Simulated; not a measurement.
# C40H22 at 2 levels of theory: results, times and hardware

C40H22 (SMILES C#Cc1ccc(C#Cc2ccc(C#Cc3ccc(C#Cc4ccc(C#Cc5ccccc5)cc4)cc3)cc2)cc1) has 62 atoms, and is taken here as neutral and with spin multiplicity 3, which need not be its ground state. A run at the PBE0-D4/def2-SVP level (670 basis functions) needed 19 s, on one NVIDIA H100 GPU and 2 threads of an AMD EPYC 7R13 (Zen 3). Every run below took under a minute.

Neighbour distances: C–C 1.22 to 1.42 Å, C–H 1.07 to 1.09 Å. Single points, computed with an electronic-structure code. Settings: unrestricted; no search from other starts. Each one ran with one NVIDIA H100 GPU and 2 threads of an AMD EPYC 7R13 (Zen 3).

| Method | Basis | Energy (hartree) | Dipole (D) | Wall time | Notes |
| --- | --- | --- | --- | --- | --- |
| PBE | STO-3G (222 functions) | −1516.41040 | 1.65 | 12 s | also forces |
| PBE0-D4 | def2-SVP (670 functions) | −1534.31068 | – | 19 s | density fitting |

No ratio is drawn from the two times, since the runs differ in settings.

The PBE0-D4/def2-SVP run was launched with `dft run in.yaml --threads 2 --pin off --events-out ev --progress --plain --max-ram 32768MiB --backend cuda --devices 0, --max-vram 18GiB`.

Times are wall-clock times, each measured once on a host shared with other jobs, which makes it rough. Other jobs may have used the GPU too. The times of the program are those of a development build of December 2026. Results belong to these settings; their convergence is not shown here.
